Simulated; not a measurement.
# AgGeH4SO at 2 levels of theory: results, times and hardware

AgGeH4SO has 8 atoms, and is taken here with a charge of +1 and with spin multiplicity 1. A run at the r²SCAN-D4/def2-SVP level (115 basis functions) took 2.5 s, on 2 threads of an Arm Neoverse V2. Every run below took under ten seconds.

Neighbour distances include: Ag–S 2.31 Å, Ag–O 2.13 Å, Ge–O 1.60 Å, Ag–H 1.47 Å. No bond of normal length joins AgGeH2SO, H and H, which come within 0.88 Å. Single points, computed with an electronic-structure code. Each one ran with 2 threads of an Arm Neoverse V2.

| Method | Basis | Energy (hartree) | Wall time | Notes |
| --- | --- | --- | --- | --- |
| r²SCAN-D4 | def2-SVP (115 functions) | −2698.99229 | 2.5 s | no search from other starts; core potential |
| HF | STO-3G (63 functions) | −7667.48201 | 0.90 s |  |

No ratio is drawn from the two times, since the runs differ in settings.

The r²SCAN-D4/def2-SVP run was launched with `dft run input.yaml --threads 2 --pin off --max-ram 4350MiB --events-out events.jsonl --progress --plain --runs-dir runs`.

Each time is the wall time of a single run on a host shared with other jobs, which makes it rough. The program was a development build of December 2026, and later builds may differ in speed. Unless noted, its times include a search for a lower state from other starts. Results belong to these settings; their convergence is not shown here.
